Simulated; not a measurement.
What PBE and CCSD(T) cost for C4HCoO4

C4HCoO4 has 10 atoms, and is taken here as neutral and with spin multiplicity 1. A run at the CCSD(T)/def2-SVP level (148 basis functions) took 77 s, on 4 threads of an Arm Neoverse V2, building on an earlier run. Every run below took under five minutes.

Neighbour distances: Co–C 1.78 to 1.79 Å, C–O 1.15 Å, Co–H 1.47 Å. Single points, run with an electronic-structure code. Settings: no search from other starts; started from an earlier run. Each run used 4 threads of an Arm Neoverse V2.

Method        Basis                      Energy (hartree)  Correlation energy (hartree)  HOMO–LUMO gap (eV)  Dipole (D)  Wall time  Notes
PBE-D4        def2-TZVP (299 functions)  −1836.31445       –                             4.07                –           3.9 s
r²SCAN-D4     def2-TZVP (299 functions)  −1836.76484       –                             4.38                0.08        9.0 s      also forces
HF            def2-TZVP (299 functions)  −1832.91425       –                             13.16               –           6.5 s
CAM-B3LYP-D4  def2-TZVP (299 functions)  −1836.86385       –                             9.13                –           8.5 s
PBE0-D4       def2-TZVP (299 functions)  −1836.21832       –                             6.63                –           8.5 s
ωB97M-V       def2-TZVP (299 functions)  −1836.76000       –                             11.13               –           19 s
MP2           def2-TZVP (299 functions)  −1835.35001       −2.43574                      –                   –           11 s       13 frozen orbitals
RPA@PBE       def2-TZVP (299 functions)  −1836.03160       −3.31743                      –                   –           13 s       13 frozen orbitals
CCSD(T)       def2-SVP (148 functions)   −1834.05314       −1.87721                      –                   –           77 s       13 frozen orbitals

No ratio to PBE-D4/def2-TZVP is drawn for the higher levels, because of different settings or a start from an earlier run. The T1 diagnostic reaches 0.047, so coupled cluster is less dependable here than usual.

The CCSD(T)/def2-SVP run was launched with:
    dft run in.yaml --threads 4 --pin off --events-out ev --progress --plain --max-ram 8704MiB

Each time is the wall time of a single run on a shared host, where other jobs can slow it. The times of the program are those of a development build of December 2026. Results belong to these settings; their convergence is not shown here.
